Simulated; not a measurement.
# The cost of calculations on SrRh3

The system is a crystal of composition SrRh3. A run at the r²SCAN level (8 atoms, 8×4×6 k mesh) took 68 s, on 1 thread of an Intel Xeon Platinum 8488C (Sapphire Rapids). Every run below took under five minutes.

Cell: 8 atoms, space group Pmmn, edges of 4.293, 7.503 and 5.601 Å, angles of 90°, 22.55 Å³ per atom. Single points with forces and stress, run with an electronic-structure code. Settings: an 8×4×6 k mesh; no spin polarisation. Each run used 1 thread of an Intel Xeon Platinum 8488C (Sapphire Rapids).

| Method | Basis | Gap (eV) | Pressure (GPa) | Largest force (eV/Å) | Wall time | Notes |
| --- | --- | --- | --- | --- | --- | --- |
| PBE | PAW, 420 eV | none | 0.0 | 0.007 | 3.8 min | also bands on a path, DOS, Bader charges, populations and fields on a grid |
| r²SCAN | PAW, 500 eV | none | −2.8 | 0.200 | 68 s |  |

No ratio is drawn from the two times, since the runs differ in settings.

The r²SCAN run was launched with `dft run input.yaml --threads 1 --pin off --max-ram 2560MiB --backend cpu --events-out ev --progress --plain --runs-dir out`.

Each time is the wall time of a single run on a shared host, where other jobs can slow it. The times of the program are those of a development build of December 2026. The results hold for the settings shown, and need not be converged.
